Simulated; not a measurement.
# CrP3H9Cl3: results and run times by method

CrP3H9Cl3 has 16 atoms, and is taken here with a charge of −1 and with spin multiplicity 5, which need not be its ground state. A run at the PBE0-D4/def2-TZVP level (321 basis functions) finished in 2.0 min, on 4 threads of an Arm Neoverse V1. Every run below took under five minutes.

Neighbour distances: Cr–Cl 2.30 Å, Cr–P 2.41 Å, P–H 1.42 to 1.44 Å. Single points, run with an electronic-structure code. Settings: def2-TZVP (321 functions); unrestricted; no search from other starts. Each one ran with 4 threads of an Arm Neoverse V1.

| Method | Energy (hartree) | Wall time | Notes |
| --- | --- | --- | --- |
| PBE-D4 | −3453.56657 | 33 s | started from an earlier run |
| r²SCAN-D4 | −3454.64524 | 74 s | started from an earlier run |
| PBE0-D4 | −3453.78383 | 2.0 min |  |

No ratio to PBE-D4 is drawn for r²SCAN-D4 or PBE0-D4, because of different settings or a start from an earlier run. The highest filled level lies above zero in at least one run, where the extra charge is then held only by the finite basis.

The PBE0-D4 run was launched with `dft run in.yaml --threads 4 --pin off --events-out ev --progress --plain --max-ram 9574MiB`.

Each time is the wall time of a single run on a shared host, where other jobs can slow it. The program was a development build of December 2026, and later builds may differ in speed. Results belong to these settings; their convergence is not shown here.
